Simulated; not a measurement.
# The cost of calculations on Cs2Se3

The system is a crystal of composition Cs2Se3. A relaxation of cell and atoms at the r²SCAN level (10 atoms, 4×4×4 k mesh) finished in 3.9 min, on 4 threads of an Intel Xeon Platinum 8259CL (Cascade Lake).

Starting cell: 10 atoms, space group Cmc2_1, edges of 6.970, 6.970 and 8.282 Å, angles of 90°, 90° and 109.8°, 37.86 Å³ per atom. Relaxations of cell and atoms, computed with an electronic-structure code. Settings: no spin polarisation.
- PBE (plane waves to 420 eV with PAW; 4×4×2 mesh): 2.9 min on 1 thread of an Intel Xeon Platinum 8488C (Sapphire Rapids); relaxed volume 40.72 Å³/atom, gap 0.77 eV
- r²SCAN (plane waves to 500 eV with PAW (an earlier set); 4×4×4 mesh): 3.9 min on 4 threads of an Intel Xeon Platinum 8259CL (Cascade Lake); relaxed volume 39.09 Å³/atom, gap 1.08 eV

No cost ratio is given, since the runs differ in hardware and settings.

The r²SCAN run was launched with `dft run input.yaml --threads 4 --pin off --max-ram 10240MiB --backend cpu --events-out ev --progress --plain --runs-dir out`.

Times are wall-clock times, each measured once on a shared host, where other jobs can slow it. The times of the program are those of a development build of December 2026. Gaps are read on the k mesh, which can miss the band edges. Results belong to these settings; their convergence is not shown here.
